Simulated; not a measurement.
# The cost of calculations on HSO2

HSO2 has 4 atoms, and is taken here as neutral and with spin multiplicity 2. A run at the CCSD(T)/def2-TZVPP level (118 basis functions) needed 19 s, on 2 threads of an Intel Xeon 6975P-C (Granite Rapids). Every run below took under a minute.

Neighbour distances: S–O 1.74 Å, O–O 1.28 Å, S–H 1.35 Å. Single points, run with an electronic-structure code. Settings: def2-TZVPP (118 functions); unrestricted. Each one ran with 2 threads of an Intel Xeon 6975P-C (Granite Rapids).

| Method | Energy (hartree) | Correlation energy (hartree) | Wall time | Notes |
| --- | --- | --- | --- | --- |
| PBE-D4 | −548.84876 | – | 1.6 s |  |
| r²SCAN-D4 | −549.05889 | – | 2.9 s |  |
| B3LYP-D4 | −549.17539 | – | 1.8 s |  |
| PBE0-D4 | −548.85853 | – | 1.8 s |  |
| ωB97M-V | −549.08905 | – | 9.5 s |  |
| CCSD(T) | −548.42003 | −0.67039 | 19 s | 7 frozen orbitals |

No ratio to PBE-D4 is drawn for the higher levels, because of different settings or searches for a lower state.

The CCSD(T) run was launched with `dft run in.yaml --threads 2 --pin off --events-out ev --progress --plain --max-ram 4352MiB`.

Each time is the wall time of a single run on a host shared with other jobs, which makes it rough. The times of the program are those of a development build of December 2026. Unless noted, its times include a search for a lower state from other starts. Results belong to these settings; their convergence is not shown here.
